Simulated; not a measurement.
# Timings for Si3: PBE, CCSDT(Q) and more

Si3 has 3 atoms, and is taken here as neutral and with spin multiplicity 1. A run at the CCSDT(Q)/cc-pVTZ level (102 basis functions) finished in 17 s, on one NVIDIA H100 GPU and 2 threads of an AMD EPYC 7R13 (Zen 3).

Neighbour distances: Si–Si 2.17 to 2.75 Å. Single points, computed with an electronic-structure code.

| Method | Basis | Energy (hartree) | Correlation energy (hartree) | Dipole (D) | Wall time | Hardware | Notes |
| --- | --- | --- | --- | --- | --- | --- | --- |
| PBE | cc-pVTZ (102 functions) | −867.96284 | – | – | 11 s | 1 thread, AMD EPYC 7R13 (Zen 3) | unrestricted |
| B97M-V | cc-pVTZ (102 functions) | −868.17964 | – | – | 37 s | 1 thread, AMD EPYC 7R13 (Zen 3) | unrestricted |
| r²SCAN | cc-pVTZ (102 functions) | −868.31199 | – | 0.31 | 33 s | 1 thread, AMD EPYC 7R13 (Zen 3) | unrestricted; also forces |
| HF | cc-pVTZ (102 functions) | −866.70342 | – | – | 25 s | 1 thread, AMD EPYC 7R13 (Zen 3) | unrestricted |
| B3LYP | cc-pVTZ (102 functions) | −868.44444 | – | – | 8.5 s | 1 thread, AMD EPYC 7R13 (Zen 3) | unrestricted |
| PBE0 | cc-pVTZ (102 functions) | −868.02881 | – | 0.30 | 17 s | 1 thread, AMD EPYC 7R13 (Zen 3) | unrestricted; also forces |
| ωB97M-V | cc-pVTZ (102 functions) | −868.33951 | – | 0.20 | 33 s | 1 thread, AMD EPYC 7R13 (Zen 3) | unrestricted; also forces |
| B2PLYP | cc-pVTZ (102 functions) | −868.03427 | – | – | 17 s | 1 thread, AMD EPYC 7R13 (Zen 3) | 15 frozen orbitals; unrestricted |
| RPA@PBE | cc-pVTZ (102 functions) | −867.21365 | −0.55180 | – | 17 s | 1 thread, AMD EPYC 7R13 (Zen 3) | 15 frozen orbitals; unrestricted |
| CCSD(T) | cc-pVTZ (102 functions) | −867.05586 | −0.36189 | – | 13 s | 1 thread, AMD EPYC 7R13 (Zen 3) | 15 frozen orbitals; also forces |
| CCSD(T) | def2-QZVPP (210 functions) | −867.08477 | −0.38072 | – | 36 s | 1 thread, Arm Neoverse V1 | 15 frozen orbitals |
| CCSDT(Q) | cc-pVTZ (102 functions) | −867.06039 | −0.36641 | – | 17 s | 1 × NVIDIA H100 + 2 threads, AMD EPYC 7R13 (Zen 3) | 15 frozen orbitals |
| CCSDTQ | cc-pVDZ (54 functions) | −866.97589 | −0.30939 | – | 51 s | 1 × NVIDIA H100 + 2 threads, AMD EPYC 7R13 (Zen 3) | 15 frozen orbitals |

No ratio to PBE/cc-pVTZ is drawn for the higher levels, because of different hardware or settings or searches for a lower state. ⟨S²⟩ of the unrestricted determinant reaches 0.99, against 0.00 for a pure spin state. CCSDT(Q)/cc-pVTZ lies 4.53 millihartree below CCSD(T)/cc-pVTZ. A busy host probably lengthened the run of CCSDTQ/cc-pVDZ.

The CCSDT(Q)/cc-pVTZ run was launched with `dft run in.yaml --threads 2 --pin off --events-out ev --progress --plain --max-ram 23808MiB --backend cuda --devices 0, --max-vram 18GiB`.

Times are wall-clock times, each measured once on a shared host, where other jobs can slow it. Other jobs may have used the GPU too. The program was a development build of December 2026, and later builds may differ in speed. Unless noted, its times include a search for a lower state from other starts. The results hold for the settings shown, and need not be converged.
